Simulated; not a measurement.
# The cost of calculations on C4H8GaN

C4H8GaN (SMILES C#C[CH2][GaH][CH2]N) has 14 atoms, and is taken here as neutral and with spin multiplicity 1. A run at the r²SCAN-D4/def2-SVP level (142 basis functions) finished in 4.5 s, on 2 threads of an AMD EPYC 7R43 (Zen 3). Every run below took under ten seconds.

Neighbour distances include: Ga–C 2.09 to 2.10 Å, C–N 1.45 Å, C–C 1.20 to 1.44 Å, Ga–H 1.65 Å. Single points, computed with an electronic-structure code. Each one ran with 2 threads of an AMD EPYC 7R43 (Zen 3).
- r²SCAN-D4 (def2-SVP, 142 functions; no search from other starts): 4.5 s; energy −2136.19855 hartree, HOMO–LUMO gap 2.97 eV
- HF (STO-3G, 51 functions): 3.6 s; energy −2108.74391 hartree

No cost ratio is given, since the runs differ in settings.

The r²SCAN-D4/def2-SVP run was launched with `dft run input.yaml --threads 2 --pin off --max-ram 5220MiB --events-out events.jsonl --progress --plain --runs-dir runs`.

Each time is the wall time of a single run on a host shared with other jobs, which makes it rough. The program was a development build of December 2026, and later builds may differ in speed. Unless noted, its times include a search for a lower state from other starts. Results belong to these settings; their convergence is not shown here.
